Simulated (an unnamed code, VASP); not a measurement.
# Ge5Si11: results and run times by method

The system is a periodic cell of composition Ge5Si11. A run at the HSE06 level (64 atoms, 1×1×1 k mesh) finished in 17 min in VASP, on one NVIDIA H100 GPU and 4 MPI ranks on an AMD EPYC 7R13 (Zen 3).

Cell: 64 atoms, space group P1, edges of 11.000 Å, angles of 90°, 20.80 Å³ per atom. Single point with forces and stress, computed with VASP 6.6.1. Settings: plane waves to 410 eV with PAW (Ge_d, Si); a 1×1×1 k mesh; no spin polarisation. HSE06 (PRECFOCK = Fast) took 17 min on one NVIDIA H100 GPU and 4 MPI ranks on an AMD EPYC 7R13 (Zen 3). Result: gap 1.16 eV, pressure 0.6 GPa, largest force 0.098 eV/Å.

The time of HSE06 includes a first step with PBE, which took 3.2 min. A busy host probably lengthened the run of HSE06.

Starting cell: 64 atoms, space group P1, edges of 11.016 Å, angles of 90°, 20.89 Å³ per atom. Relaxation of the atoms and part of the cell, run with the unnamed code. Further output: populations. Settings: plane waves to 420 eV with PAW; a 1×1×1 shifted k mesh; no spin polarisation; symmetry off; PBEsol. Result: relaxed volume 20.80 Å³/atom, gap 1.02 eV.

Each step of the HSE06 run was launched with `mpirun -np 4 vasp_gam > vasp.out`.

Each time is the wall time of a single run on a shared host, where other jobs can slow it. Other jobs may have used the GPU too. Gaps are read on the k mesh, which can miss the band edges. Results belong to these settings; their convergence is not shown here.
